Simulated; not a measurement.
# Timings for C2H12BNOSi: LDA, CCSD(T) and more

C2H12BNOSi has 18 atoms, and is taken here as neutral and with spin multiplicity 1. A run at the CCSD(T)/def2-SVP level (148 basis functions) needed 33 s, on 4 threads of an Arm Neoverse V1. Every run below took under a minute.

Neighbour distances include: Si–O 2.14 Å, Si–N 1.84 Å, B–O 1.51 Å, B–N 1.64 Å. Single points, run with an electronic-structure code. Hardware for each run: 4 threads of an Arm Neoverse V1.

| Method | Basis | Energy (hartree) | Correlation energy (hartree) | HOMO–LUMO gap (eV) | Dipole (D) | Wall time | Notes |
| --- | --- | --- | --- | --- | --- | --- | --- |
| LDA | def2-TZVPP (365 functions) | −524.71092 | – | 5.27 | – | 7.0 s |  |
| BLYP-D4 | def2-TZVPP (365 functions) | −527.85956 | – | 5.35 | – | 9.0 s |  |
| B97M-V | def2-TZVPP (365 functions) | −527.85595 | – | 5.92 | – | 23 s |  |
| r²SCAN-D4 | def2-TZVPP (365 functions) | −527.78663 | – | 6.17 | 1.65 | 15 s | also forces |
| BHLYP-D4 | def2-TZVPP (365 functions) | −527.82643 | – | 9.67 | – | 13 s |  |
| HSE06-D4 | def2-TZVPP (365 functions) | −527.53073 | – | 6.84 | – | 13 s |  |
| PBE0-D4 | def2-TZVPP (365 functions) | −527.55230 | – | 7.61 | – | 14 s |  |
| PBE-QIDH | def2-TZVPP (365 functions) | −527.43068 | – | – | – | 25 s | 10 frozen orbitals |
| MP2 | def2-TZVPP (365 functions) | −526.91739 | −1.08126 | – | – | 19 s | 10 frozen orbitals |
| RPA@PBE | def2-TZVPP (365 functions) | −527.58419 | −1.81688 | – | – | 20 s | 10 frozen orbitals |
| CCSD(T) | def2-SVP (148 functions) | −526.43170 | −0.97000 | – | – | 33 s | 10 frozen orbitals |

At the same numerical settings on the same kind of machine, PBE-QIDH/def2-TZVPP took about 3.5 times as long as LDA/def2-TZVPP, MP2/def2-TZVPP about 2.6 times and RPA@PBE/def2-TZVPP about 2.9 times. No ratio to LDA/def2-TZVPP is drawn for r²SCAN-D4/def2-TZVPP or CCSD(T)/def2-SVP, since the runs differ in settings.

The CCSD(T)/def2-SVP run was launched with `dft run in.yaml --threads 4 --pin off --events-out ev --progress --plain --max-ram 11315MiB`.

Each time is the wall time of a single run on a shared host, where other jobs can slow it. The program was a development build of December 2026, and later builds may differ in speed. Unless noted, its times include a search for a lower state from other starts. The results hold for the settings shown, and need not be converged.
